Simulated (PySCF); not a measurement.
# How long does ωB97X take for PbNH6?

PbNH6 has 8 atoms, and is taken here with a charge of −1 and with spin multiplicity 1. A run at the ωB97X level (70 basis functions) finished in 2.3 s in PySCF, on 2 threads of an AMD EPYC 9R45 (Zen 5), building on an earlier run.

Neighbour distances: Pb–H 1.88 Å, N–H 1.02 Å. No bond of normal length joins PbH3 and NH3, which come within 3.74 Å. Single points with forces, run with PySCF 2.14.0. Settings: Pb def2-SVP with ECP60, H def2-SVP, N def2-SVP (70 functions); density fitting; started from an earlier run. Each one ran with 2 threads of an AMD EPYC 9R45 (Zen 5).
- BLYP: 2.1 s; energy −251.09972 hartree, HOMO–LUMO gap 4.03 eV
- ωB97X: 2.3 s; energy −251.18432 hartree, HOMO–LUMO gap 9.81 eV

No ratio is drawn from the two times, because of a start from an earlier run. The highest filled level lies above zero in at least one run, where the extra charge is then held only by the finite basis.

The ωB97X run was launched with `OMP_NUM_THREADS=2 python run.py`.

Times are wall-clock times, each measured once on a host shared with other jobs, which makes it rough. The results hold for the settings shown, and need not be converged.
